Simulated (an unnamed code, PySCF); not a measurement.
# The cost of calculations on C3H8BFS

C3H8BFS (SMILES CCCSBF) has 14 atoms, and is taken here as neutral and with spin multiplicity 1. A run at the CCSD(T)/def2-SVP level (128 basis functions) took 29 s in the unnamed code, on 2 threads of an Intel Xeon at 2.7 GHz.

Neighbour distances include: C–S 1.85 Å, B–S 1.79 Å, B–F 1.33 Å, C–C 1.53 Å. Single points, computed with the unnamed code. Hardware for each run: 2 threads of an Intel Xeon at 2.7 GHz.

| Method | Basis | Energy (hartree) | Correlation energy (hartree) | Wall time | Notes |
| --- | --- | --- | --- | --- | --- |
| MP2 | def2-TZVPP (309 functions) | −641.16054 | −1.05106 | 15 s | 10 frozen orbitals |
| CCSD(T) | def2-SVP (128 functions) | −640.61399 | −0.92275 | 29 s | 10 frozen orbitals |

No cost ratio is given, since the runs differ in settings.

Another geometry was used too. Neighbour distances include: C–S 1.84 Å, B–S 1.77 Å, B–F 1.32 Å, C–C 1.52 Å. NMR calculation with field gradients, run with PySCF 2.14.0 (with in-house routines). Settings: pcSseg-1 (149 functions); density fitting; PBE0. Result: mean C shielding 159.1 ppm, mean H shielding 29.56 ppm, HOMO–LUMO gap 7.36 eV.

Neighbour distances include: C–S 1.84 Å, B–S 1.77 Å, B–F 1.32 Å, C–C 1.52 Å. Single point, computed with the unnamed code. Settings: def2-SVP (128 functions); no search from other starts. r²SCAN-D4 took 2.5 s on 2 threads of an Intel Xeon at 2.7 GHz. Result: energy −641.63200 hartree.

The CCSD(T)/def2-SVP run was launched with `dft run input.yaml --threads 2 --pin off --max-ram 4350MiB --events-out events.jsonl --progress --plain --runs-dir runs`.

Each time is the wall time of a single run on a host shared with other jobs, which makes it rough. The times of the unnamed code are those of a development build of December 2026. Unless noted, its times include a search for a lower state from other starts. The results hold for the settings shown, and need not be converged.
